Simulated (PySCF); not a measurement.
What r²SCAN and ωB97X cost for TlI2

TlI2 has 3 atoms, and is taken here with a charge of +1 and with spin multiplicity 1. A run at the ωB97X level (78 basis functions) needed 6.5 s in PySCF, on 2 threads of an Arm Neoverse N1, building on an earlier run. Every run below took under ten seconds.

Neighbour distances: Tl–I 2.65 Å. Single points with forces, run with PySCF 2.14.0. Settings: Tl def2-SVP with ECP60, I def2-SVP with ECP28 (78 functions); density fitting; started from an earlier run. Hardware for each run: 2 threads of an Arm Neoverse N1.

Method  Energy (hartree)  HOMO–LUMO gap (eV)  Wall time
M06-L   −768.16263        2.09                6.0 s
r²SCAN  −768.01837        2.08                5.6 s
HF      −764.63299        9.19                3.7 s
ωB97X   −767.82609        7.63                6.5 s

No ratio to M06-L is drawn for ωB97X, because of a start from an earlier run.

The ωB97X run was launched with:
    OMP_NUM_THREADS=2 python run.py

Each time is the wall time of a single run on a shared host, where other jobs can slow it. The results hold for the settings shown, and need not be converged.
